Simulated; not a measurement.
The cost of calculations on PH2O2

PH2O2 has 5 atoms, and is taken here as neutral and with spin multiplicity 2. A run at the full CI/STO-3G level (21 basis functions) took 37 s, on 1 thread of an Arm Neoverse V1. Every run below took under a minute.

Neighbour distances: P–O 1.48 Å, P–H 1.41 Å. Single points, computed with an electronic-structure code. Settings: STO-3G (21 functions); unrestricted. Hardware for each run: 1 thread of an Arm Neoverse V1.

Method   Energy (hartree)  Correlation energy (hartree)  Wall time  Notes
BLYP     −486.73470        –                             4.8 s
PBE      −486.49310        –                             5.1 s
r²SCAN   −486.75510        –                             11 s
HF       −485.53386        –                             0.50 s
B3LYP    −486.80225        –                             3.3 s
HSE06    −486.53566        –                             4.5 s
PBE0     −486.54745        –                             3.3 s
B2PLYP   −486.45145        –                             5.4 s      7 frozen orbitals
MP2      −485.63014        −0.09628                      0.66 s     7 frozen orbitals
RPA@PBE  −485.76829        −0.29641                      8.1 s      7 frozen orbitals
CCSD(T)  −485.67307        −0.13921                      0.97 s     7 frozen orbitals
full CI  −485.67412        –                             37 s       7 frozen orbitals

No ratio to PBE is drawn for the higher levels, because of different settings or searches for a lower state. MP2 gives 69 % of the correlation energy of CCSD(T). The T1 diagnostic reaches 0.083, so coupled cluster is less dependable here than usual.

The full CI run was launched with:
    dft run in.yaml --threads 1 --pin off --max-ram 2610MiB --events-out events.jsonl --progress --plain --runs-dir runs

Times are wall-clock times, each measured once on a host shared with other jobs, which makes it rough. The program was a development build of December 2026, and later builds may differ in speed. Unless noted, its times include a search for a lower state from other starts. Results belong to these settings; their convergence is not shown here.
